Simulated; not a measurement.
# Timings for C2H6BrSi: HF and r²SCAN

C2H6BrSi (SMILES C[CH][SiH2]Br) has 10 atoms, and is taken here as neutral and with spin multiplicity 2. A run at the r²SCAN-D4/def2-SVP level (108 basis functions) took 3.6 s, on 2 threads of an Arm Neoverse V2.

Neighbour distances include: Si–Br 2.23 Å, Si–C 1.84 Å, C–C 1.47 Å, Si–H 1.46 Å. Single points, computed with an electronic-structure code. Settings: unrestricted. Hardware for each run: 2 threads of an Arm Neoverse V2.

| Method | Basis | Energy (hartree) | Wall time | Notes |
| --- | --- | --- | --- | --- |
| r²SCAN-D4 | def2-SVP (108 functions) | −2942.91799 | 3.6 s | no search from other starts |
| HF | STO-3G (43 functions) | −2908.58803 | 0.26 s |  |

No cost ratio is given, since the runs differ in settings.

The r²SCAN-D4/def2-SVP run was launched with `dft run input.yaml --threads 2 --pin off --max-ram 4350MiB --events-out events.jsonl --progress --plain --runs-dir runs`.

Times are wall-clock times, each measured once on a host shared with other jobs, which makes it rough. The times of the program are those of a development build of December 2026. Unless noted, its times include a search for a lower state from other starts. The results hold for the settings shown, and need not be converged.
